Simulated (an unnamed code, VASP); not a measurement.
# The cost of calculations on SiSe

The system is a crystal of composition SiSe. A run at the r²SCANh level (2 atoms, 5×5×4 k mesh) finished in 8.1 min in VASP, with 1 MPI rank on an Intel Xeon 6975P-C (Granite Rapids).

Cell: 2 atoms, space group P-6m2, edges of 3.595, 3.595 and 3.599 Å, angles of 90°, 90° and 120°, 20.14 Å³ per atom. Single points with forces and stress, run with VASP 6.6.1. Settings: plane waves to 520 eV with PAW (Se, Si); a 5×5×4 k mesh; no spin polarisation.

| Method | Gap (eV) | Pressure (GPa) | Largest force (eV/Å) | Wall time | Hardware | Notes |
| --- | --- | --- | --- | --- | --- | --- |
| PBE | none | −0.6 | 0.000 | 5.1 s | 1 MPI rank, Intel Xeon 6975P-C (Granite Rapids) | also fields on a grid |
| r²SCAN | none | −1.0 | 0.000 | 83 s | 1 MPI rank, Intel Xeon Platinum 8259CL (Cascade Lake) |  |
| HF | none | 4.2 | 0.009 | 9.7 min | 1 MPI rank, Intel Xeon 6975P-C (Granite Rapids) |  |
| r²SCANh | none | −1.8 | 0.000 | 8.1 min | 1 MPI rank, Intel Xeon 6975P-C (Granite Rapids) |  |

No ratio to PBE is drawn for r²SCAN or r²SCANh, since the runs differ in hardware or settings. The times of r²SCAN, HF and r²SCANh include a first step with PBE, which took 17 s, 6.0 s and 6.2 s. A busy host probably lengthened the runs of HF and r²SCANh.

The starting cell is the same as above. Relaxation of cell and atoms, run with the unnamed code. Settings: plane waves to 500 eV with PAW; a 9×9×7 k mesh; no spin polarisation. r²SCAN result: relaxed volume 20.18 Å³/atom, no gap.

Each step of the r²SCANh run was launched with `mpirun -np 1 vasp_std > vasp.out`.

Times are wall-clock times, each measured once on a shared host, where other jobs can slow it. The unnamed code was a development build of December 2026. Results belong to these settings; their convergence is not shown here.
